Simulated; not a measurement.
# MgSi2H6: results and run times by method

MgSi2H6 has 9 atoms, and is taken here as neutral and with spin multiplicity 1. A run at the CCSD(T)/def2-TZVPP level (200 basis functions) took 40 s, on 2 threads of an Intel Xeon Platinum 8223CL.

Neighbour distances: Si–Si 2.65 Å, Mg–Si 2.61 Å, Si–H 1.49 to 1.76 Å, Mg–H 1.70 Å. Single points, computed with an electronic-structure code. Settings: def2-TZVPP (200 functions). Hardware for each run: 2 threads of an Intel Xeon Platinum 8223CL.
- PBE-D4: 1.9 s; energy −782.15948 hartree
- r²SCAN-D4: 3.4 s; energy −782.50113 hartree
- B3LYP-D4: 2.7 s; energy −782.67039 hartree
- PBE0-D4: 2.8 s; energy −782.23590 hartree, HOMO–LUMO gap 4.20 eV
- ωB97M-V: 8.0 s; energy −782.50736 hartree
- CCSD(T) (11 frozen orbitals): 40 s; energy −781.42234 hartree, correlation energy −0.54884 hartree

With matching settings and hardware, r²SCAN-D4 took about 1.8 times as long as PBE-D4, ωB97M-V about 4.2 times and CCSD(T) about 21 times.

The CCSD(T) run was launched with `dft run in.yaml --threads 2 --pin off --events-out ev --progress --plain --max-ram 4352MiB`.

Times are wall-clock times, each measured once on a shared host, where other jobs can slow it. The times of the program are those of a development build of December 2026. Unless noted, its times include a search for a lower state from other starts. Results belong to these settings; their convergence is not shown here.
